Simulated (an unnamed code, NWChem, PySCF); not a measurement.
# The cost of calculations on CH3BF2O

CH3BF2O has 8 atoms, and is taken here as neutral and with spin multiplicity 1. A run at the CCSD(T)/def2-TZVPP level (197 basis functions) finished in 33 s in the unnamed code, on 8 threads of an Arm Neoverse V1.

Neighbour distances: B–F 1.32 to 1.33 Å, C–O 1.42 Å, B–O 1.34 Å, C–H 1.09 Å. The geometry need not be a minimum. Single points, computed with the unnamed code. Each one ran with 8 threads of an Arm Neoverse V1.

| Method | Basis | Energy (hartree) | Correlation energy (hartree) | HOMO–LUMO gap (eV) | Wall time | Notes |
| --- | --- | --- | --- | --- | --- | --- |
| LDA | def2-TZVPP (197 functions) | −337.53462 | – | – | 0.50 s |  |
| PBE-D4 | def2-TZVPP (197 functions) | −339.62404 | – | – | 0.70 s |  |
| B97M-V | def2-TZVPP (197 functions) | −339.90404 | – | – | 3.0 s |  |
| r²SCAN-D4 | def2-TZVPP (197 functions) | −339.82926 | – | – | 1.5 s |  |
| B3LYP-D4 | def2-TZVPP (197 functions) | −340.00235 | – | – | 0.90 s |  |
| PBE0-D4 | def2-TZVPP (197 functions) | −339.63576 | – | 10.19 | 0.95 s |  |
| ωB97M-V | def2-TZVPP (197 functions) | −339.88879 | – | – | 2.7 s |  |
| PBE-QIDH | def2-TZVPP (197 functions) | −339.59345 | – | – | 1.6 s | 5 frozen orbitals |
| MP2 | def2-QZVPP (375 functions) | −339.46258 | −1.07903 | – | 5.5 s | 5 frozen orbitals |
| RPA@PBE | def2-TZVPP (197 functions) | −339.84005 | −1.52928 | – | 1.8 s | 5 frozen orbitals |
| CCSD(T) | def2-TZVPP (197 functions) | −339.41137 | −1.04349 | – | 33 s | 5 frozen orbitals |

On like hardware and at like settings, PBE-QIDH/def2-TZVPP took about 0.53 times as long as B97M-V/def2-TZVPP, RPA@PBE/def2-TZVPP about 0.58 times and CCSD(T)/def2-TZVPP about 11 times. A ratio under one can come from fewer iterations or a quieter host. No ratio to B97M-V/def2-TZVPP is drawn for B3LYP-D4/def2-TZVPP, PBE0-D4/def2-TZVPP or MP2/def2-QZVPP, because of different settings or a very short run.

Neighbour distances: B–F 1.32 to 1.33 Å, C–O 1.42 Å, B–O 1.34 Å, C–H 1.09 Å. Single points, run with PySCF 2.14.0. Settings: def2-TZVPP (197 functions); density fitting. Each one ran with 2 threads of an AMD EPYC 9R45 (Zen 5).

| Method | Energy (hartree) | Correlation energy (hartree) | HOMO–LUMO gap (eV) | Dipole (D) | Notes |
| --- | --- | --- | --- | --- | --- |
| PBE-D4 | −339.62416 | – | 7.76 | 2.27 |  |
| r²SCAN-D4 | −339.82937 | – | 8.79 | 2.31 |  |
| B3LYP-D4 | −340.00245 | – | 9.58 | 2.37 |  |
| B2PLYP | −339.77742 | – | – | – | 5 frozen orbitals |
| MP2 | −339.36142 | −0.99363 | – | – | 5 frozen orbitals |
| CCSD(T) | −339.41200 | −1.04420 | – | – | 5 frozen orbitals |

MP2 gives 95 % of the correlation energy of CCSD(T).

Another geometry was used too. Neighbour distances: C–O 1.42 Å, B–F 1.32 to 1.33 Å, B–O 1.34 Å, C–H 1.09 Å. Single points with forces, computed with NWChem 7.3.0. Hardware for each run: 1 thread of an AMD EPYC 9R45 (Zen 5).

| Method | Basis | Energy (hartree) | Correlation energy (hartree) | HOMO–LUMO gap (eV) | Dipole (D) | Notes |
| --- | --- | --- | --- | --- | --- | --- |
| B3LYP | 6-31G* (81 functions) | −339.83355 | – | 10.67 | 2.23 | Cartesian functions |
| MP2 | 6-31+G* (96 functions) | −338.94894 | −0.72393 | – | – | 5 frozen orbitals |

The CCSD(T)/def2-TZVPP (unnamed code) run was launched with `dft run in.yaml --threads 8 --pin off --events-out ev --progress --plain --max-ram 19148MiB`.

Each time is the wall time of a single run on a shared host, where other jobs can slow it. The times of the unnamed code are those of a development build of December 2026. Unless noted, its times include a search for a lower state from other starts. Results belong to these settings; their convergence is not shown here.
